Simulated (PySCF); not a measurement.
# What KT3 and PBE0 cost for C14H9FO2

C14H9FO2 (SMILES O=C(F)c1ccc(C(=O)c2ccccc2)cc1) has 26 atoms, and is taken here as neutral and with spin multiplicity 1. An NMR calculation at the PBE0/pcSseg-2 level (738 basis functions) finished in 70 s in PySCF, on 2 threads of an Intel Xeon 6975P-C (Granite Rapids). Every run below took under five minutes.

Neighbour distances: C–F 1.34 Å, C–O 1.19 to 1.21 Å, C–C 1.39 to 1.50 Å, C–H 1.09 Å. NMR calculations, computed with PySCF 2.14.0 (with in-house routines). Settings: pcSseg-2 (738 functions); density fitting. Each run used 2 threads of an Intel Xeon 6975P-C (Granite Rapids).
- KT3: 39 s; mean C shielding 45.1 ppm, mean H shielding 23.49 ppm, HOMO–LUMO gap 2.85 eV
- PBE0: 70 s; mean C shielding 35.8 ppm, mean H shielding 23.05 ppm, HOMO–LUMO gap 4.96 eV

No ratio is drawn from the two times, since the runs differ in settings.

Each time is the wall time of a single run on a host shared with other jobs, which makes it rough. The results hold for the settings shown, and need not be converged.
